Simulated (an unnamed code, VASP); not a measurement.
# InAl2Sb3 at 4 levels of theory: results, times and hardware

The system is a crystal of composition InAl2Sb3. A run at the HSE06 level (6 atoms, 6×6×2 k mesh) took 89 s in the unnamed code, on 4 threads of an Arm Neoverse V1.

Cell: 6 atoms, space group P3m1, edges of 4.456, 4.456 and 10.912 Å, angles of 90°, 90° and 120°, 31.28 Å³ per atom. Single points with forces and stress, computed with the unnamed code. Settings: a 6×6×2 k mesh; no spin polarisation.

| Method | Basis | Gap (eV) | Pressure (GPa) | Largest force (eV/Å) | Wall time | Hardware | Notes |
| --- | --- | --- | --- | --- | --- | --- | --- |
| PBE | PAW, 420 eV | 0.63 | 1.3 | 0.056 | 3.5 s | 4 threads, Arm Neoverse V1 | also fields on a grid |
| r²SCAN | PAW, 500 eV | 1.13 | 0.0 | 0.005 | 4.5 s | 4 threads, Intel Xeon Platinum 8488C (Sapphire Rapids) | also bands on a path and fields on a grid |
| HSE06 | PAW, 420 eV | 1.35 | −0.2 | 0.023 | 89 s | 4 threads, Arm Neoverse V1 | also fields on a grid |
| PBE0 | PAW, 420 eV | 1.94 | −0.3 | 0.034 | 1.7 min | 4 threads, Intel Xeon Platinum 8488C (Sapphire Rapids) | also bands on a path |

At the same numerical settings on the same kind of machine, HSE06 took about 26 times as long as PBE. No ratio to PBE is drawn for r²SCAN or PBE0, since the runs differ in hardware and settings. The gap is 0.72 eV wider with HSE06 than with PBE.

Starting cell: 6 atoms, space group P3m1, edges of 4.496, 4.496 and 11.010 Å, angles of 90°, 90° and 120°, 32.12 Å³ per atom. Relaxation of cell and atoms, run with VASP 6.6.1. Settings: plane waves to 550 eV with PAW (Al, In_d, Sb); a 6×6×2 k mesh; no spin polarisation; r²SCAN with 1 MPI rank on an Intel Xeon (Emerald Rapids). Result: relaxed volume 31.34 Å³/atom, gap 1.12 eV.

r²SCAN includes a first relaxation with PBE.

The HSE06 run was launched with `dft run input.yaml --threads 4 --pin off --max-ram 4608MiB --backend cpu --events-out ev --progress --plain --runs-dir out`.

Times are wall-clock times, each measured once on a shared host, where other jobs can slow it. The unnamed code was a development build of December 2026, and later builds may differ in speed. Gaps are read on the k mesh, which can miss the band edges. The results hold for the settings shown, and need not be converged.
